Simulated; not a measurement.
# What HF and r²SCAN cost for CH2ClFSi

CH2ClFSi (SMILES F[CH][SiH+]Cl) has 6 atoms, and is taken here with a charge of +1 and with spin multiplicity 2. A run at the r²SCAN-D4/def2-SVP level (74 basis functions) took 1.8 s, on 1 thread of an Intel Xeon 6975P-C (Granite Rapids).

Neighbour distances include: Si–Cl 1.93 Å, Si–C 1.85 Å, C–F 1.31 Å, Si–H 1.45 Å. Single points, computed with an electronic-structure code. Settings: unrestricted. Hardware for each run: 1 thread of an Intel Xeon 6975P-C (Granite Rapids).

| Method | Basis | Energy (hartree) | Wall time | Notes |
| --- | --- | --- | --- | --- |
| r²SCAN-D4 | def2-SVP (74 functions) | −888.04047 | 1.8 s | no search from other starts |
| HF | STO-3G (30 functions) | −876.54259 | 0.14 s |  |

No ratio is drawn from the two times, since the runs differ in settings.

The r²SCAN-D4/def2-SVP run was launched with `dft run input.yaml --threads 1 --pin off --max-ram 2610MiB --events-out events.jsonl --progress --plain --runs-dir runs`.

Each time is the wall time of a single run on a shared host, where other jobs can slow it. The times of the program are those of a development build of December 2026. Unless noted, its times include a search for a lower state from other starts. Results belong to these settings; their convergence is not shown here.
